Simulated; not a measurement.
# What PBE and r²SCAN cost for Sb

The system is a periodic cell of composition Sb. A run at the r²SCAN level (1 atom, 18×18×18 k mesh) took 80 s, on 1 thread of an Arm Neoverse V2. Every run below took under five minutes.

Cell: 1 atom, edges of 3.109, 3.109 and 3.110 Å, angles of 90°, 90° and 90.1°, 30.07 Å³ per atom. Single points with forces, stress, bands on a path, DOS, Bader charges, populations and fields on a grid, run with an electronic-structure code. Settings: an 18×18×18 k mesh; no spin polarisation. Each one ran with 1 thread of an Arm Neoverse V2.

| Method | Basis | Gap (eV) | Pressure (GPa) | Wall time |
| --- | --- | --- | --- | --- |
| PBE | PAW, 420 eV | none | 0.0 | 42 s |
| r²SCAN | PAW, 500 eV | none | −1.2 | 80 s |

No ratio is drawn from the two times, since the runs differ in settings.

The r²SCAN run was launched with `dft run input.yaml --threads 1 --pin off --max-ram 2560MiB --backend cpu --events-out ev --progress --plain --runs-dir out`.

Times are wall-clock times, each measured once on a host shared with other jobs, which makes it rough. The program was a development build of December 2026, and later builds may differ in speed. Results belong to these settings; their convergence is not shown here.
